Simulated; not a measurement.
# How long does r²SCAN take for CH4S2?

CH4S2 (SMILES C[SH]=S) has 7 atoms, and is taken here as neutral and with spin multiplicity 1. A run at the r²SCAN-D4/def2-SVP level (70 basis functions) took 3.9 s, on 1 thread of an AMD EPYC (Zen 3). Every run below took under ten seconds.

Neighbour distances: S–S 1.94 Å, C–S 1.86 Å, S–H 1.39 Å, C–H 1.08 to 1.09 Å. Single points, computed with an electronic-structure code. Each one ran with 1 thread of an AMD EPYC (Zen 3).
- r²SCAN-D4 (def2-SVP, 70 functions; no search from other starts): 3.9 s; energy −836.49212 hartree
- HF (STO-3G, 27 functions): 0.59 s; energy −825.96271 hartree

No ratio is drawn from the two times, since the runs differ in settings.

The r²SCAN-D4/def2-SVP run was launched with `dft run input.yaml --threads 1 --pin off --max-ram 2610MiB --events-out events.jsonl --progress --plain --runs-dir runs`.

Times are wall-clock times, each measured once on a host shared with other jobs, which makes it rough. The times of the program are those of a development build of December 2026. Unless noted, its times include a search for a lower state from other starts. Results belong to these settings; their convergence is not shown here.
